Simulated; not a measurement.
# What LDA and CCSD(T) cost for C2HFZn

C2HFZn (SMILES F[C]1=[CH][Zn]1) has 5 atoms, and is taken here as neutral and with spin multiplicity 1. A run at the CCSD(T)/def2-TZVPP level (171 basis functions) took 60 s, on 2 threads of an Arm Neoverse V1. Every run below took under five minutes.

Neighbour distances: Zn–C 1.92 Å, C–F 1.33 Å, C–C 1.37 Å, C–H 1.09 Å. Single points, computed with an electronic-structure code. Each run used 2 threads of an Arm Neoverse V1.

| Method | Basis | Energy (hartree) | Correlation energy (hartree) | HOMO–LUMO gap (eV) | Dipole (D) | Wall time | Notes |
| --- | --- | --- | --- | --- | --- | --- | --- |
| LDA | def2-TZVPP (171 functions) | −1951.74003 | – | 0.97 | – | 1.6 s |  |
| revPBE-D4 | def2-TZVPP (171 functions) | −1955.80755 | – | 1.06 | – | 2.5 s |  |
| B97M-V | def2-TZVPP (171 functions) | −1955.57298 | – | 1.21 | – | 11 s |  |
| r²SCAN-D4 | def2-TZVPP (171 functions) | −1955.86200 | – | 1.35 | 3.66 | 6.5 s | also forces |
| HSE06-D4 | def2-TZVPP (171 functions) | −1955.51431 | – | 2.04 | – | 3.4 s |  |
| LC-ωPBE | def2-TZVPP (171 functions) | −1955.60246 | – | 7.31 | – | 2.9 s |  |
| PBE0-D4 | def2-TZVPP (171 functions) | −1955.52364 | – | 2.80 | – | 3.1 s |  |
| B2PLYP | def2-TZVPP (171 functions) | −1955.56191 | – | – | – | 6.5 s | 12 frozen orbitals |
| MP2 | def2-QZVPP (301 functions) | −1954.64277 | −1.14497 | – | – | 16 s | 12 frozen orbitals |
| RPA@PBE | def2-TZVPP (171 functions) | −1954.87496 | −1.50999 | – | – | 6.0 s | 12 frozen orbitals |
| CCSD(T) | def2-TZVPP (171 functions) | −1954.51981 | −1.07145 | – | – | 60 s | 12 frozen orbitals |

With matching settings and hardware, B2PLYP/def2-TZVPP took about 4.2 times as long as LDA/def2-TZVPP, RPA@PBE/def2-TZVPP about 3.9 times and CCSD(T)/def2-TZVPP about 38 times. No ratio to LDA/def2-TZVPP is drawn for r²SCAN-D4/def2-TZVPP or MP2/def2-QZVPP, since the runs differ in settings.

Neighbour distances at the start: Zn–C 1.94 to 1.95 Å, C–F 1.34 Å, C–C 1.40 Å, C–H 1.11 Å. Geometry optimisations, computed with an electronic-structure code. Settings: def2-TZVP (147 functions).

| Method | Energy (hartree) | Dipole (D) | Wall time | Hardware |
| --- | --- | --- | --- | --- |
| r²SCAN-D4 | −1955.86111 | 3.71 | 66 s | 1 thread, Arm Neoverse V1 |
| PBE0-D4 | −1955.52257 | 4.19 | 25 s | 2 threads, Arm Neoverse V1 |

No ratio is drawn from the two times, since the runs differ in hardware and settings.

The CCSD(T)/def2-TZVPP run was launched with `dft run in.yaml --threads 2 --pin off --events-out ev --progress --plain --max-ram 4352MiB`.

Times are wall-clock times, each measured once on a shared host, where other jobs can slow it. The times of the program are those of a development build of December 2026. Unless noted, its times include a search for a lower state from other starts. The results hold for the settings shown, and need not be converged.
